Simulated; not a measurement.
# How long does r²SCAN take for C4H6BrFO?

C4H6BrFO (SMILES C=C(Br)OC(C)F) has 13 atoms, and is taken here as neutral and with spin multiplicity 1. A run at the r²SCAN-D4/def2-SVP level (146 basis functions) finished in 0.70 s, on 4 threads of an AMD EPYC 9R45 (Zen 5). Every run below took under ten seconds.

Neighbour distances include: C–Br 1.93 Å, C–F 1.38 Å, C–O 1.35 to 1.39 Å, C–C 1.32 to 1.51 Å. Single points, computed with an electronic-structure code. Hardware for each run: 4 threads of an AMD EPYC 9R45 (Zen 5).

| Method | Basis | Energy (hartree) | Wall time | Notes |
| --- | --- | --- | --- | --- |
| r²SCAN-D4 | def2-SVP (146 functions) | −2904.49011 | 0.70 s | no search from other starts |
| HF | STO-3G (54 functions) | −2869.62990 | 0.12 s |  |

No cost ratio is given, since the runs differ in settings.

The r²SCAN-D4/def2-SVP run was launched with `dft run input.yaml --threads 4 --pin off --max-ram 7830MiB --events-out events.jsonl --progress --plain --runs-dir runs`.

Times are wall-clock times, each measured once on a shared host, where other jobs can slow it. The times of the program are those of a development build of December 2026. Unless noted, its times include a search for a lower state from other starts. The results hold for the settings shown, and need not be converged.
